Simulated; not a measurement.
# Timings for CaGa95N96: PBEsol and HSE06

The system is a supercell of composition CaGa95N96. A run at the HSE06 level (192 atoms, 1×1×1 shifted k mesh) needed 12 min, on one NVIDIA GB300 GPU and 8 threads of an Arm Neoverse V2.

Cell: 192 atoms, edges of 12.731, 16.538 and 10.371 Å, angles of 90°, 11.37 Å³ per atom. Single point with forces, populations and analysis of states, computed with an electronic-structure code. Settings: plane waves to 420 eV with PAW; a 1×1×1 shifted k mesh; spin-polarised; symmetry off. HSE06 took 12 min on one NVIDIA GB300 GPU and 8 threads of an Arm Neoverse V2. Result: gap 0.35 eV, largest force 0.642 eV/Å, net moment 1.00 μB.

At one k point in this cell, the results of HSE06 may be off. The forces show that the atoms are well away from equilibrium.

Starting cell: 192 atoms, edges of 12.731, 16.538 and 10.371 Å, angles of 90°, 11.37 Å³ per atom. Its atoms' positions may differ from those above. Relaxation of the atoms, run with an electronic-structure code. Further output: populations. Settings: plane waves to 420 eV with PAW; a 1×1×1 shifted k mesh; spin-polarised; symmetry off. PBEsol took 43 s on one NVIDIA GB300 GPU and 8 threads of an Arm Neoverse V2. Result: gap 0.07 eV, net moment 0.99 μB.

The HSE06 run was launched with `dft run in.yaml --threads 8 --pin off --max-ram 118750MiB --runs-dir r --events-out ev --progress --plain --backend cuda --devices 0,`.

Times are wall-clock times, each measured once on a shared host, where other jobs can slow it. Other jobs may have used the GPU too. The program was a development build of December 2026, and later builds may differ in speed. With spin, its times can include a search for a lower state. Gaps lie between the cell's highest filled and lowest empty level on the k mesh. The results hold for the settings shown, and need not be converged.
